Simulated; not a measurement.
# The cost of calculations on C10H23BN2

C10H23BN2 has 36 atoms, and is taken here with a charge of +1 and with spin multiplicity 2. A run at the PBE0-D4/def2-SVP level (297 basis functions) needed 46 s, on 4 threads of an Arm Neoverse V2. Every run below took under a minute.

Neighbour distances include: C–N 1.34 to 1.45 Å, B–N 1.61 to 1.62 Å, C–C 1.50 to 1.54 Å, B–C 1.61 Å. Single points, computed with an electronic-structure code. Settings: def2-SVP (297 functions); unrestricted; no search from other starts. Each run used 4 threads of an Arm Neoverse V2.

| Method | Energy (hartree) | Wall time | Notes |
| --- | --- | --- | --- |
| PBE-D4 | −527.97956 | 15 s | started from an earlier run |
| PBE0-D4 | −528.06410 | 46 s |  |

No ratio is drawn from the two times, since the runs differ in settings.

The PBE0-D4 run was launched with `dft run in.yaml --threads 4 --pin off --events-out ev --progress --plain --max-ram 6963MiB`.

Each time is the wall time of a single run on a shared host, where other jobs can slow it. The times of the program are those of a development build of December 2026. The results hold for the settings shown, and need not be converged.
